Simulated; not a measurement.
# The cost of calculations on TiHOBr3

TiHOBr3 has 6 atoms, and is taken here with a charge of −1 and with spin multiplicity 2. A run at the PBE0/def2-SVPD level (188 basis functions) finished in 17 s, on 2 threads of an Intel Xeon Platinum 8488C (Sapphire Rapids). Every run below took under ten minutes.

Neighbour distances: Ti–Br 2.33 Å, Ti–O 1.72 Å, O–H 0.96 Å. Single point, computed with an electronic-structure code. Settings: def2-SVPD (188 functions); unrestricted; no search from other starts. PBE0 took 17 s on 2 threads of an Intel Xeon Platinum 8488C (Sapphire Rapids). Result: energy −8645.83858 hartree.

Another geometry was used too. Neighbour distances: Ti–Br 2.32 to 2.37 Å, Ti–O 1.76 Å, O–H 0.99 Å. The geometry need not be a minimum. Single point with forces, computed with an electronic-structure code. Settings: aug-cc-pVTZ (339 functions); unrestricted. r²SCANh took 7.6 min on 4 threads of an Arm Neoverse V2. Result: energy −8648.16879 hartree.

The PBE0/def2-SVPD run was launched with `dft run input.yaml --threads 2 --pin off --max-ram 6090MiB --events-out events.jsonl --progress --plain --runs-dir runs`.

Times are wall-clock times, each measured once on a shared host, where other jobs can slow it. The times of the program are those of a development build of December 2026. Unless noted, its times include a search for a lower state from other starts. The results hold for the settings shown, and need not be converged.
